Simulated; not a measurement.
# Na7S3: results and run times by method

Na7S3 has 10 atoms, and is taken here with a charge of +1 and with spin multiplicity 1. A run at the CCSD(T)/def2-SVP level (159 basis functions) finished in 3.4 min, on 4 threads of an Arm Neoverse N1, building on an earlier run. Every run below took under five minutes.

Neighbour distances: Na–S 2.48 to 2.76 Å, Na–Na 3.19 to 4.13 Å. Single points, run with an electronic-structure code. Hardware for each run: 4 threads of an Arm Neoverse N1.

| Method | Basis | Energy (hartree) | Correlation energy (hartree) | HOMO–LUMO gap (eV) | Wall time | Notes |
| --- | --- | --- | --- | --- | --- | --- |
| LDA | def2-TZVP (335 functions) | −2320.89748 | – | 2.34 | 9.0 s | no search from other starts; started from an earlier run |
| PBE-D4 | pcseg-2 (235 functions) | −2329.67942 | – | – | 22 s | also forces |
| r²SCAN-D4 | def2-TZVP (335 functions) | −2330.63780 | – | 2.93 | 36 s | no search from other starts; started from an earlier run |
| HF | def2-TZVP (335 functions) | −2325.87381 | – | 7.37 | 27 s | no search from other starts; started from an earlier run |
| BHLYP-D4 | def2-TZVP (335 functions) | −2330.87365 | – | 4.93 | 35 s | no search from other starts; started from an earlier run |
| PBE0-D4 | def2-TZVP (335 functions) | −2329.79569 | – | 3.73 | 39 s | no search from other starts; started from an earlier run |
| MP2 | def2-TZVP (335 functions) | −2327.61205 | −1.73814 | – | 31 s | 22 frozen orbitals; no search from other starts; started from an earlier run |
| CCSD(T) | def2-SVP (159 functions) | −2325.58061 | −0.49299 | – | 3.4 min | 22 frozen orbitals; no search from other starts; started from an earlier run |

No ratio to PBE-D4/pcseg-2 is drawn for the higher levels, since the runs differ in settings.

The CCSD(T)/def2-SVP run was launched with `dft run in.yaml --threads 4 --pin off --events-out ev --progress --plain --max-ram 4787MiB`.

Each time is the wall time of a single run on a shared host, where other jobs can slow it. The program was a development build of December 2026, and later builds may differ in speed. Unless noted, its times include a search for a lower state from other starts. Results belong to these settings; their convergence is not shown here.
